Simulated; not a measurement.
What PBEsol and HSE06 cost for B32As33

The system is a supercell of composition B32As33. A run at the HSE06 level (65 atoms, 1×1×1 shifted k mesh) took 55 s, on one NVIDIA GB300 GPU and 8 threads of an Arm Neoverse V2. Every run below took under a minute.

Cell: 65 atoms, edges of 9.536 Å, angles of 90°, 13.34 Å³ per atom. Single point with forces, populations and analysis of states, computed with an electronic-structure code. Settings: plane waves to 420 eV with PAW; a 1×1×1 shifted k mesh; spin-polarised; symmetry off. HSE06 took 55 s on one NVIDIA GB300 GPU and 8 threads of an Arm Neoverse V2. Result: largest force 0.407 eV/Å.

At one k point in this cell, the results of HSE06 may be off.

Starting cell: 65 atoms, edges of 9.536 Å, angles of 90°, 13.34 Å³ per atom. Its atoms' positions may differ from those above. Relaxation of the atoms, computed with an electronic-structure code. Further output: populations. Settings: plane waves to 420 eV with PAW; a 1×1×1 shifted k mesh; spin-polarised; symmetry off. PBEsol took 21 s on one NVIDIA GB300 GPU and 8 threads of an Arm Neoverse V2. Result: gap 0.30 eV, net moment 1.00 μB.

The HSE06 run was launched with:
    dft run in.yaml --threads 8 --pin off --max-ram 118750MiB --runs-dir r --events-out ev --progress --plain --backend cuda --devices 0,

Times are wall-clock times, each measured once on a shared host, where other jobs can slow it. Other jobs may have used the GPU too. The times of the program are those of a development build of December 2026. With spin, its times can include a search for a lower state. Gaps lie between the cell's highest filled and lowest empty level on the k mesh. The results hold for the settings shown, and need not be converged.
